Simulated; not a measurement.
# The cost of calculations on C4H8Au

C4H8Au has 13 atoms, and is taken here with a charge of +1 and with spin multiplicity 1. A run at the CCSD(T)/def2-SVP level (128 basis functions) finished in 70 s, on 2 threads of an Intel Xeon at 2.5 GHz (Skylake/Cascade Lake). Every run below took under five minutes.

Neighbour distances: Au–C 2.15 to 2.35 Å, C–C 1.43 to 1.53 Å, C–H 1.10 to 1.12 Å. Single points, run with an electronic-structure code. Settings: core potential. Each run used 2 threads of an Intel Xeon at 2.5 GHz (Skylake/Cascade Lake).

| Method | Basis | Energy (hartree) | Correlation energy (hartree) | Wall time | Notes |
| --- | --- | --- | --- | --- | --- |
| MP2 | def2-TZVPP (292 functions) | −292.00988 | −1.28037 | 24 s | 4 frozen orbitals |
| CCSD(T) | def2-SVP (128 functions) | −291.50726 | −0.95673 | 70 s | 4 frozen orbitals |

No ratio is drawn from the two times, since the runs differ in settings.

The CCSD(T)/def2-SVP run was launched with `dft run input.yaml --threads 2 --pin off --max-ram 4350MiB --events-out events.jsonl --progress --plain --runs-dir runs`.

Each time is the wall time of a single run on a host shared with other jobs, which makes it rough. The times of the program are those of a development build of December 2026. Unless noted, its times include a search for a lower state from other starts. Results belong to these settings; their convergence is not shown here.
